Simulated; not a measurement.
# How long does CCSD(T) take for CH5FNOSTa?

CH5FNOSTa has 11 atoms, and is taken here with a charge of +1 and with spin multiplicity 2. A run at the CCSD(T)/def2-TZVPP level (292 basis functions) needed 42 s, on one NVIDIA H100 GPU and 2 threads of an AMD EPYC 7R13 (Zen 3). Every run below took under a minute.

Neighbour distances include: Ta–S 2.17 Å, Ta–F 1.88 Å, Ta–O 1.87 Å, Ta–N 1.96 Å. Single points, computed with an electronic-structure code. Settings: unrestricted; core potential. Each run used one NVIDIA H100 GPU and 2 threads of an AMD EPYC 7R13 (Zen 3).

| Method | Basis | Energy (hartree) | Correlation energy (hartree) | Wall time | Notes |
| --- | --- | --- | --- | --- | --- |
| PBE-D4 | def2-TZVPP (292 functions) | −725.76420 | – | 8.0 s |  |
| r²SCAN-D4 | def2-TZVPP (292 functions) | −726.05616 | – | 12 s |  |
| B3LYP-D4 | def2-TZVPP (292 functions) | −726.22895 | – | 7.5 s |  |
| PBE0-D4 | def2-TZVPP (292 functions) | −725.73898 | – | 6.5 s |  |
| ωB97M-V | def2-TZVPP (292 functions) | −725.96909 | – | 9.0 s |  |
| B2PLYP | def2-TZVPP (292 functions) | −725.75876 | – | 9.5 s | 9 frozen orbitals |
| MP2 | def2-QZVPP (529 functions) | −725.07106 | −1.53836 | 14 s | 9 frozen orbitals |
| CCSD(T) | def2-TZVPP (292 functions) | −724.99554 | −1.48796 | 42 s | 9 frozen orbitals |

No ratio to PBE-D4/def2-TZVPP is drawn for the higher levels, because of different settings or searches for a lower state.

The CCSD(T)/def2-TZVPP run was launched with `dft run in.yaml --threads 2 --pin off --events-out ev --progress --plain --max-ram 22528MiB --backend cuda --devices 0, --max-vram 18GiB`.

Each time is the wall time of a single run on a host shared with other jobs, which makes it rough. Other jobs may have used the GPU too. The program was a development build of December 2026, and later builds may differ in speed. Unless noted, its times include a search for a lower state from other starts. The results hold for the settings shown, and need not be converged.
